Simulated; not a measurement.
# InAl7N8 at 2 levels of theory: results, times and hardware

The system is a periodic cell of composition InAl7N8. A run at the HSE06 level (96 atoms, 1×1×1 k mesh) needed 5.1 min, on 7 threads of an Arm Neoverse V2.

Cell: 96 atoms, space group P1, edges of 9.488, 10.951 and 10.175 Å, angles of 90°, 11.01 Å³ per atom. Single point with forces, populations and analysis of states, run with an electronic-structure code. Settings: plane waves to 420 eV with PAW; a 1×1×1 k mesh; no spin polarisation. HSE06 took 5.1 min on 7 threads of an Arm Neoverse V2. Result: gap 4.42 eV, largest force 0.159 eV/Å.

Starting cell: 96 atoms, space group P1, edges of 9.494, 10.962 and 10.142 Å, angles of 90°, 11.00 Å³ per atom. Relaxation of the atoms and part of the cell, run with an electronic-structure code. Further output: populations. Settings: plane waves to 420 eV with PAW; a 1×1×1 shifted k mesh; no spin polarisation; symmetry off. PBEsol took 3.5 min on 7 threads of an Arm Neoverse V2. Result: relaxed volume 11.01 Å³/atom, gap 3.82 eV.

The HSE06 run was launched with `dft run in.yaml --threads 7 --pin off --max-ram 26600MiB --runs-dir r --events-out ev --progress --plain`.

Times are wall-clock times, each measured once on a shared host, where other jobs can slow it. The program was a development build of December 2026, and later builds may differ in speed. Gaps are read on the k mesh, which can miss the band edges. Results belong to these settings; their convergence is not shown here.
